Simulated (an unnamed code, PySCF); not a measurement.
# What r²SCAN cost for C3H3FO2

C3H3FO2 (SMILES O=C1OCC1F) has 9 atoms, and is taken here as neutral and with spin multiplicity 1.

Neighbour distances: C–F 1.36 Å, C–O 1.18 to 1.44 Å, C–C 1.54 Å, C–H 1.09 Å. Single points, computed with the unnamed code. Each run used 2 threads of an Arm Neoverse V1.

| Method | Basis | Energy (hartree) | Wall time | Notes |
| --- | --- | --- | --- | --- |
| r²SCAN-D4 | def2-SVP (99 functions) | −365.92101 | 2.4 s | no search from other starts |
| HF | STO-3G (33 functions) | −359.65043 | 0.69 s |  |

No ratio is drawn from the two times, since the runs differ in settings.

Neighbour distances: C–F 1.36 Å, C–O 1.18 to 1.44 Å, C–C 1.54 Å, C–H 1.09 Å. TDDFT calculation with polarisability and fields on a grid, computed with PySCF 2.14.0 (with in-house routines). Settings: def2-SVPD (153 functions); density fitting; PBE0 (6 singlets and 2 triplets). Result: lowest singlet excitation 5.55 eV, HOMO–LUMO gap 7.72 eV.

The r²SCAN-D4/def2-SVP run was launched with `dft run input.yaml --threads 2 --pin off --max-ram 4350MiB --events-out events.jsonl --progress --plain --runs-dir runs`.

Each time is the wall time of a single run on a host shared with other jobs, which makes it rough. The unnamed code was a development build of December 2026, and later builds may differ in speed. Unless noted, its times include a search for a lower state from other starts. The results hold for the settings shown, and need not be converged.
